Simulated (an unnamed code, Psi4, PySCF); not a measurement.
C3H5 at 14 levels of theory: results, times and hardware

C3H5 has 8 atoms, and is taken here with a charge of +1 and with spin multiplicity 1. A run at the MP2/def2-QZVPP level (318 basis functions) needed 5.0 s in the unnamed code, on 4 threads of a virtual AMD Turin (Zen 5).

Neighbour distances: C–C 1.38 Å, C–H 1.08 to 1.09 Å. Single points, run with the unnamed code. Each run used 4 threads of a virtual AMD Turin (Zen 5).

Method     Basis                       Energy (hartree)  Correlation energy (hartree)  Wall time  Notes
PBE-D4     def2-TZVPP                  −116.84116        –                             0.78 s
r²SCAN-D4  def2-TZVPP                  −116.92731        –                             1.1 s
B3LYP-D4   def2-TZVPP                  −117.01949        –                             0.77 s
PBE0-D4    def2-TZVPP                  −116.85578        –                             0.91 s
ωB97M-V    def2-TZVPP                  −116.93907        –                             2.1 s
B2PLYP     def2-TZVPP                  −116.89585        –                             1.2 s      3 frozen orbitals
MP2        def2-QZVPP (318 functions)  −116.71902        −0.47861                      5.0 s      3 frozen orbitals
CCSD(T)    def2-TZVPP                  −116.73919        −0.50412                      5.7 s      3 frozen orbitals

At the same numerical settings on the same kind of machine, ωB97M-V/def2-TZVPP took about 1.8 times as long as r²SCAN-D4/def2-TZVPP, B2PLYP/def2-TZVPP about 1.1 times and CCSD(T)/def2-TZVPP about 5.0 times. No ratio to r²SCAN-D4/def2-TZVPP is drawn for B3LYP-D4/def2-TZVPP, PBE0-D4/def2-TZVPP or MP2/def2-QZVPP, because of different settings or a very short run.

Another geometry was used too. Neighbour distances: C–C 1.38 Å, C–H 1.09 to 1.10 Å. Single points, run with PySCF 2.14.0 (with in-house routines). Settings: def2-TZVP (123 functions); density fitting. Hardware for each run: 1 thread of an Arm Neoverse V1.

Method         Energy (hartree)  HOMO–LUMO gap (eV)
PBE-D3(BJ)     −116.84265        3.62
r²SCAN-D3(BJ)  −116.92707        3.97
HF             −116.23393        11.78
HSE06          −116.86414        4.86

Neighbour distances: C–C 1.38 Å, C–H 1.08 to 1.09 Å. Single points, computed with Psi4 1.11.

Method  Basis                       Energy (hartree)  Correlation energy (hartree)  HOMO–LUMO gap (eV)  Hardware                                               Notes
PBE0    6-311+G** (96 functions)    −116.84112        –                             5.62                1 thread, Intel Xeon 6975P-C (Granite Rapids)
MP2     3ZaPa-NR (207 functions)    −116.76071        −0.45498                      –                   1 thread, Intel Xeon 6975P-C (Granite Rapids)          3 frozen orbitals; ZORA; density fitting; density fitting for correlation
CISD    cc-pV(D+d)Z (67 functions)  −116.57323        −0.37103                      –                   1 thread, Intel Xeon Platinum 8488C (Sapphire Rapids)  no frozen orbitals

No ratio to PBE0/6-311+G** is drawn for MP2/3ZaPa-NR or CISD/cc-pV(D+d)Z, since the runs differ in hardware or settings.

The starting geometry is the same as just above. Geometry optimisations, computed with the unnamed code.

Method     Basis                      Energy (hartree)  Wall time  Hardware                                                Notes
r²SCAN-D4  STO-3G (20 functions)      −115.50489        11 s       1 thread, Arm Neoverse V1                               unrestricted
PBE0-D4    def2-TZVP (123 functions)  −116.85602        7.0 s      2 threads, Intel Xeon Platinum 8488C (Sapphire Rapids)

No ratio is drawn from the two times, since the runs differ in hardware and settings.

The MP2/def2-QZVPP run was launched with:
    dft run input.yaml --threads 4 --pin off --max-ram 10240MiB --backend cpu --events-out ev --progress --plain --runs-dir out

Each time is the wall time of a single run on a host shared with other jobs, which makes it rough. The unnamed code was a development build of December 2026, and later builds may differ in speed. Unless noted, its times include a search for a lower state from other starts. Results belong to these settings; their convergence is not shown here.
